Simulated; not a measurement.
# What r²SCAN and CCSD(T) cost for CH8Cl2Si3

CH8Cl2Si3 (SMILES [SiH3]C([SiH2]Cl)[SiH2]Cl) has 14 atoms, and is taken here as neutral and with spin multiplicity 1. A run at the CCSD(T)/def2-SVP level (144 basis functions) needed 8.4 s, on 4 threads of an Intel Xeon Platinum 8375C (Ice Lake). Every run below took under ten seconds.

Neighbour distances: Si–Cl 2.09 Å, Si–C 1.88 to 1.91 Å, Si–H 1.48 to 1.49 Å, C–H 1.11 Å. Single points, run with an electronic-structure code. Each one ran with 4 threads of an Intel Xeon Platinum 8375C (Ice Lake).

| Method | Basis | Energy (hartree) | Correlation energy (hartree) | Wall time | Notes |
| --- | --- | --- | --- | --- | --- |
| MP2 | def2-TZVPP (353 functions) | −1829.44830 | −0.92657 | 7.2 s | 26 frozen orbitals |
| CCSD(T) | def2-SVP (144 functions) | −1828.66177 | −0.81066 | 8.4 s | 26 frozen orbitals |

No cost ratio is given, since the runs differ in settings.

Another geometry was used too. Neighbour distances: Si–Cl 2.01 Å, Si–C 1.90 to 1.91 Å, Si–H 1.46 to 1.47 Å, C–H 1.09 Å. Single point, computed with an electronic-structure code. Settings: def2-SVP (144 functions); no search from other starts. r²SCAN-D4 took 1.3 s on 4 threads of an Intel Xeon Platinum 8375C (Ice Lake). Result: energy −1831.15056 hartree.

The CCSD(T)/def2-SVP run was launched with `dft run input.yaml --threads 4 --pin off --max-ram 7830MiB --events-out events.jsonl --progress --plain --runs-dir runs`.

Each time is the wall time of a single run on a shared host, where other jobs can slow it. The times of the program are those of a development build of December 2026. Unless noted, its times include a search for a lower state from other starts. Results belong to these settings; their convergence is not shown here.
